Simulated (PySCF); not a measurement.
# C7H11FS: results and run times by method

C7H11FS (SMILES CSC1(F)C2CCCC21) has 20 atoms, and is taken here as neutral and with spin multiplicity 1. An NMR calculation at the HSE06/pcSseg-1 level (215 basis functions) needed 56 s in PySCF, on 1 thread of an Arm Neoverse V1. Every run below took under a minute.

Neighbour distances: C–S 1.77 to 1.82 Å, C–F 1.37 Å, C–C 1.49 to 1.54 Å, C–H 1.08 to 1.09 Å. NMR calculations, run with PySCF 2.14.0 (with in-house routines). Settings: pcSseg-1 (215 functions); density fitting. Each one ran with 1 thread of an Arm Neoverse V1.

| Method | Mean C shielding (ppm) | Mean H shielding (ppm) | HOMO–LUMO gap (eV) | Wall time | Notes |
| --- | --- | --- | --- | --- | --- |
| HSE06 | 146.9 | 29.51 | 6.86 | 56 s | continuum solvent, tetrahydrofuran |
| PBE0 | 147.7 | 29.61 | 7.52 | 49 s |  |

No ratio is drawn from the two times, since the runs differ in settings.

Each time is the wall time of a single run on a shared host, where other jobs can slow it. Results belong to these settings; their convergence is not shown here.
